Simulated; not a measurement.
# How long does HSE06 take for Zr31O64?

The system is a supercell of composition Zr31O64 with a charge of −1 per cell. A run at the HSE06 level (95 atoms, 1×1×1 k mesh) needed 49 s, on one NVIDIA H100 GPU and 4 threads of an AMD EPYC 7R13 (Zen 3), building on an earlier run.

Cell: 95 atoms, edges of 10.241, 10.241 and 10.568 Å, angles of 90°, 11.67 Å³ per atom. Single points with forces, run with an electronic-structure code. Settings: spin-polarised; total moment held. Each one ran with one NVIDIA H100 GPU and 4 threads of an AMD EPYC 7R13 (Zen 3).

| Method | Basis | k mesh | Gap (eV) | Largest force (eV/Å) | Net moment (μB) | Wall time | Notes |
| --- | --- | --- | --- | --- | --- | --- | --- |
| PBE | PAW (an earlier set), 420 eV | 2×2×2 shifted | 0.40 | 0.138 | 1.00 | 26 s | started from an earlier run; also populations, field gradients and analysis of states |
| r²SCAN | PAW (an earlier set), 500 eV | 1×1×1 | 0.85 | 0.575 | 1.00 | 5.3 s |  |
| HSE06 | PAW (an earlier set), 420 eV | 1×1×1 | 1.98 | 1.051 | 1.00 | 49 s | started from an earlier run; also populations, field gradients and analysis of states |

No ratio to PBE is drawn for r²SCAN or HSE06, since the runs differ in settings.

Times are wall-clock times, each measured once on a host shared with other jobs, which makes it rough. Other jobs may have used the GPU too. The times of the program are those of a development build of December 2026. With spin, its times can include a search for a lower state. Gaps lie between the cell's highest filled and lowest empty level on the k mesh. Results belong to these settings; their convergence is not shown here.
